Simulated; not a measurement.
How long does PBE0 take for Al2NH5O?

Al2NH5O (SMILES [NH2][AlH][O][AlH2]) has 9 atoms, and is taken here as neutral and with spin multiplicity 3, which need not be its ground state. A run at the PBE0/def2-TZVPD level (208 basis functions) needed 32 s, on 1 thread of an Arm Neoverse V1.

Neighbour distances: Al–O 1.70 Å, Al–N 1.77 Å, Al–H 1.58 to 1.59 Å, N–H 1.02 Å. Single point, run with an electronic-structure code. Settings: def2-TZVPD (208 functions); unrestricted. PBE0 took 32 s on 1 thread of an Arm Neoverse V1. Result: energy −617.48242 hartree.

Another geometry was used too. Neighbour distances: Al–O 1.67 to 1.70 Å, Al–N 1.77 Å, Al–H 1.52 to 1.54 Å, N–H 1.01 Å. Single point, run with an electronic-structure code. Settings: def2-SVP (89 functions); unrestricted; no search from other starts. r²SCAN-D4 took 5.1 s on 1 thread of an Arm Neoverse V1. Result: energy −617.40949 hartree.

The PBE0/def2-TZVPD run was launched with:
    dft run input.yaml --threads 1 --pin off --max-ram 2610MiB --events-out events.jsonl --progress --plain --runs-dir runs

Times are wall-clock times, each measured once on a shared host, where other jobs can slow it. The program was a development build of December 2026, and later builds may differ in speed. Unless noted, its times include a search for a lower state from other starts. Results belong to these settings; their convergence is not shown here.
